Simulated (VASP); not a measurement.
# What PBEsol and r²SCAN cost for V2HgSe4

The system is a crystal of composition V2HgSe4. A run at the r²SCAN level (7 atoms, 5×5×3 k mesh) finished in 7.5 min in VASP, with 1 MPI rank on an Intel Xeon. Every run below took under ten minutes.

Cell: 7 atoms, space group C2/m, edges of 3.599, 7.010 and 6.432 Å, angles of 64.2°, 90° and 104.9°, 20.00 Å³ per atom. Single points with forces and stress, run with VASP 6.6.1. Settings: a 5×5×3 k mesh; no spin polarisation. Each one ran with 1 MPI rank on an Intel Xeon.

| Method | Basis | Gap (eV) | Pressure (GPa) | Largest force (eV/Å) | Wall time | Notes |
| --- | --- | --- | --- | --- | --- | --- |
| PBEsol | PAW (Hg, Se, V_sv), 500 eV | none | −1.6 | 2.270 | 2.0 min |  |
| r²SCAN | PAW (Hg, Se, V_sv), 550 eV | none | 1.6 | 2.320 | 7.5 min | also fields on a grid |

No cost ratio is given, since the runs differ in settings. The forces show that the atoms are well away from equilibrium. The time of r²SCAN includes a first step with PBE, which took 2.1 min.

Each step of the r²SCAN run was launched with `mpirun -np 1 vasp_std > vasp.out`.

Times are wall-clock times, each measured once on a shared host, where other jobs can slow it. The results hold for the settings shown, and need not be converged.
